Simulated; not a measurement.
The cost of calculations on HgZn3Te4

The system is a crystal of composition HgZn3Te4. A run at the r²SCAN level (8 atoms, 4×4×4 k mesh) finished in 22 s, on 2 threads of an Arm Neoverse V1. Every run below took under a minute.

Cell: 8 atoms, space group P-43m, edges of 6.227 Å, angles of 90°, 30.18 Å³ per atom. Single points with forces, stress and bands on a path, computed with an electronic-structure code. Settings: a 4×4×4 k mesh; no spin polarisation. Each one ran with 2 threads of an Arm Neoverse V1.

Method  Basis        Gap (eV)  Pressure (GPa)  Largest force (eV/Å)  Wall time
PBE     PAW, 420 eV  0.63      1.4             0.021                 12 s
r²SCAN  PAW, 500 eV  1.09      0.0             0.006                 22 s

No cost ratio is given, since the runs differ in settings.

The r²SCAN run was launched with:
    dft run input.yaml --threads 2 --pin off --max-ram 3686MiB --backend cpu --events-out ev --progress --plain --runs-dir out

Each time is the wall time of a single run on a shared host, where other jobs can slow it. The program was a development build of December 2026, and later builds may differ in speed. Gaps are read on the k mesh, which can miss the band edges. The results hold for the settings shown, and need not be converged.
